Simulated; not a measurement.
# How long does r²SCAN take for CNPSe?

CNPSe (SMILES [P-]=[N+]=C=[Se]) has 4 atoms, and is taken here as neutral and with spin multiplicity 1. A run at the r²SCAN-D4/def2-SVP level (78 basis functions) finished in 57 s, on 1 thread of an Intel Xeon at 2.5 GHz (Skylake/Cascade Lake). Every run below took under a minute.

Neighbour distances: C–Se 1.70 Å, P–N 1.57 Å, C–N 1.21 Å. Single points, run with an electronic-structure code. Each one ran with 1 thread of an Intel Xeon at 2.5 GHz (Skylake/Cascade Lake).

| Method | Basis | Energy (hartree) | Wall time | Notes |
| --- | --- | --- | --- | --- |
| r²SCAN-D4 | def2-SVP (78 functions) | −2835.12877 | 57 s | no search from other starts |
| HF | STO-3G (37 functions) | −2801.50710 | 33 s |  |

No cost ratio is given, since the runs differ in settings. A busy host probably lengthened the runs of r²SCAN-D4/def2-SVP and HF/STO-3G.

The r²SCAN-D4/def2-SVP run was launched with `dft run input.yaml --threads 1 --pin off --max-ram 2610MiB --events-out events.jsonl --progress --plain --runs-dir runs`.

Times are wall-clock times, each measured once on a host shared with other jobs, which makes it rough. The times of the program are those of a development build of December 2026. Unless noted, its times include a search for a lower state from other starts. Results belong to these settings; their convergence is not shown here.
